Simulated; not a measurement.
# How long does r²SCAN take for TlI2?

The system is a crystal of composition TlI2. A relaxation of cell and atoms at the r²SCAN level (3 atoms, 6×6×6 k mesh) needed 3.3 min, on 1 thread of an Arm Neoverse V1.

Starting cell: 3 atoms, space group I4/mmm, edges of 5.709 Å, angles of 125°, 125° and 81.5°, 40.05 Å³ per atom. Relaxations of cell and atoms, computed with an electronic-structure code. Settings: a 6×6×6 k mesh; no spin polarisation. Each run used 1 thread of an Arm Neoverse V1.

| Method | Basis | Relaxed volume (Å³/atom) | Gap (eV) | Wall time |
| --- | --- | --- | --- | --- |
| PBE | PAW, 420 eV | 50.58 | none | 1.7 min |
| r²SCAN | PAW, 500 eV | 41.53 | none | 3.3 min |

No cost ratio is given, since the runs differ in settings.

The r²SCAN run was launched with `dft run input.yaml --threads 1 --pin off --max-ram 2560MiB --backend cpu --events-out ev --progress --plain --runs-dir out`.

Each time is the wall time of a single run on a shared host, where other jobs can slow it. The program was a development build of December 2026, and later builds may differ in speed. Results belong to these settings; their convergence is not shown here.
